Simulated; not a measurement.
# GeH3Cl at 2 levels of theory: results, times and hardware

The system is a crystal of composition GeH3Cl. A relaxation of cell and atoms at the r²SCAN level (10 atoms, 6×6×4 k mesh) took 5.2 min, on 1 thread of an Arm Neoverse N1. Every run below took under ten minutes.

Starting cell: 10 atoms, space group Cmc2_1, edges of 4.586, 4.586 and 8.357 Å, angles of 90°, 90° and 75.2°, 16.99 Å³ per atom. Relaxations of cell and atoms, run with an electronic-structure code. Settings: a 6×6×4 k mesh; no spin polarisation.

| Method | Basis | Relaxed volume (Å³/atom) | Gap (eV) | Wall time | Hardware |
| --- | --- | --- | --- | --- | --- |
| PBE | PAW, 420 eV | 19.68 | 4.72 | 2.7 min | 1 thread, Arm Neoverse V1 |
| r²SCAN | PAW, 500 eV | 17.05 | 5.26 | 5.2 min | 1 thread, Arm Neoverse N1 |

No cost ratio is given, since the runs differ in hardware and settings.

The r²SCAN run was launched with `dft run input.yaml --threads 1 --pin off --max-ram 2560MiB --backend cpu --events-out ev --progress --plain --runs-dir out`.

Each time is the wall time of a single run on a host shared with other jobs, which makes it rough. The program was a development build of December 2026, and later builds may differ in speed. Gaps are read on the k mesh, which can miss the band edges. The results hold for the settings shown, and need not be converged.
